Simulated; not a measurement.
# The cost of calculations on AuTl2F3

The system is a crystal of composition AuTl2F3. A run at the r²SCAN level (6 atoms, 10×10×10 k mesh) took 39 s, on 1 thread of an Intel Xeon Platinum 8488C (Sapphire Rapids).

Cell: 6 atoms, space group I4/mmm, edges of 8.773 Å, angles of 151.7°, 151.7° and 40.4°, 25.18 Å³ per atom. Single points with forces and stress, run with an electronic-structure code. Settings: a 10×10×10 k mesh; no spin polarisation. Each run used 1 thread of an Intel Xeon Platinum 8488C (Sapphire Rapids).
- PBE (plane waves to 420 eV with PAW; also bands on a path, DOS, Bader charges, populations and fields on a grid): 2.3 min; gap 1.96 eV, pressure 0.0 GPa, largest force 0.003 eV/Å
- r²SCAN (plane waves to 500 eV with PAW): 39 s; gap 2.34 eV, pressure −2.1 GPa, largest force 0.264 eV/Å

No cost ratio is given, since the runs differ in settings.

The r²SCAN run was launched with `dft run input.yaml --threads 1 --pin off --max-ram 2560MiB --backend cpu --events-out ev --progress --plain --runs-dir out`.

Each time is the wall time of a single run on a shared host, where other jobs can slow it. The times of the program are those of a development build of December 2026. Gaps are read on the k mesh, which can miss the band edges. The results hold for the settings shown, and need not be converged.
